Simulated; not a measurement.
# Timings for C3H9BrOSi: r²SCAN, CCSD(T) and more

C3H9BrOSi (SMILES CO[Si](C)(C)Br) has 15 atoms, and is taken here as neutral and with spin multiplicity 1. A run at the CCSD(T)/def2-SVP level (151 basis functions) needed 44 s, on 2 threads of an Intel Xeon Platinum 8488C (Sapphire Rapids).

Neighbour distances include: Si–Br 2.28 Å, Si–O 1.66 Å, Si–C 1.86 to 1.87 Å, C–O 1.41 Å. Single points, run with an electronic-structure code. Each one ran with 2 threads of an Intel Xeon Platinum 8488C (Sapphire Rapids).

| Method | Basis | Energy (hartree) | Correlation energy (hartree) | Wall time | Notes |
| --- | --- | --- | --- | --- | --- |
| MP2 | def2-TZVPP (340 functions) | −3056.43267 | −1.16295 | 14 s | 18 frozen orbitals |
| CCSD(T) | def2-SVP (151 functions) | −3055.64832 | −1.02733 | 44 s | 18 frozen orbitals |

No ratio is drawn from the two times, since the runs differ in settings.

Another geometry was used too. Neighbour distances include: Si–Br 2.24 Å, Si–O 1.62 Å, Si–C 1.88 to 1.90 Å, C–O 1.40 Å. Single point, computed with an electronic-structure code. Settings: def2-SVP (151 functions); no search from other starts. r²SCAN-D4 took 2.1 s on 2 threads of an Intel Xeon Platinum 8488C (Sapphire Rapids). Result: energy −3058.02472 hartree, HOMO–LUMO gap 7.78 eV.

The CCSD(T)/def2-SVP run was launched with `dft run input.yaml --threads 2 --pin off --max-ram 5220MiB --events-out events.jsonl --progress --plain --runs-dir runs`.

Times are wall-clock times, each measured once on a shared host, where other jobs can slow it. The times of the program are those of a development build of December 2026. Unless noted, its times include a search for a lower state from other starts. The results hold for the settings shown, and need not be converged.
